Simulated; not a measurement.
Timings for LaBiO3: PBEsol and r²SCAN

The system is a crystal of composition LaBiO3. A relaxation of cell and atoms at the r²SCAN+rVV10 level (5 atoms, 8×8×8 k mesh) took 5.3 min, on 2 threads of an Arm Neoverse V1. Every run below took under ten minutes.

Starting cell: 5 atoms, space group R3m, edges of 8.202 Å, angles of 26.2°, 18.94 Å³ per atom. Relaxation of cell and atoms, run with an electronic-structure code. Settings: plane waves to 500 eV with PAW; an 8×8×8 k mesh; no spin polarisation. r²SCAN+rVV10 took 5.3 min on 2 threads of an Arm Neoverse V1. Result: relaxed volume 17.35 Å³/atom, gap 1.76 eV.

Starting cell: 5 atoms, space group R3m, edges of 8.664 Å, angles of 23°, 17.44 Å³ per atom. Relaxation of cell and atoms, computed with an electronic-structure code. Settings: plane waves to 420 eV with PAW; an 8×8×8 k mesh; no spin polarisation. PBEsol took 1.8 min on 2 threads of an Arm Neoverse V1. Result: relaxed volume 18.94 Å³/atom, gap 1.65 eV.

The r²SCAN+rVV10 run was launched with:
    dft run input.yaml --threads 2 --pin off --max-ram 2211MiB --backend cpu --events-out ev --progress --plain --runs-dir out

Each time is the wall time of a single run on a shared host, where other jobs can slow it. The program was a development build of December 2026, and later builds may differ in speed. Gaps are read on the k mesh, which can miss the band edges. The results hold for the settings shown, and need not be converged.
